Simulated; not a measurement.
# Timings for SiNH3O: r²SCAN and PBE0

SiNH3O (SMILES N[Si]O) has 6 atoms, and is taken here as neutral and with spin multiplicity 3, which need not be its ground state. A run at the PBE0/def2-TZVPD level (147 basis functions) finished in 6.0 s, on 2 threads of an Intel Xeon at 2.5 GHz (Skylake/Cascade Lake). Every run below took under ten seconds.

Neighbour distances: Si–O 1.67 Å, Si–N 1.70 Å, O–H 0.96 Å, N–H 1.01 Å. Single point, computed with an electronic-structure code. Settings: def2-TZVPD (147 functions); unrestricted. PBE0 took 6.0 s on 2 threads of an Intel Xeon at 2.5 GHz (Skylake/Cascade Lake). Result: energy −421.01589 hartree.

Another geometry was used too. Neighbour distances: Si–O 1.66 Å, Si–N 1.71 Å, O–H 0.95 Å, N–H 1.00 to 1.01 Å. Single point, run with an electronic-structure code. Settings: def2-SVP (61 functions); unrestricted; no search from other starts. r²SCAN-D4 took 2.1 s on 2 threads of an Intel Xeon at 2.5 GHz (Skylake/Cascade Lake). Result: energy −420.91051 hartree.

The PBE0/def2-TZVPD run was launched with `dft run input.yaml --threads 2 --pin off --max-ram 4350MiB --events-out events.jsonl --progress --plain --runs-dir runs`.

Each time is the wall time of a single run on a host shared with other jobs, which makes it rough. The times of the program are those of a development build of December 2026. Unless noted, its times include a search for a lower state from other starts. Results belong to these settings; their convergence is not shown here.
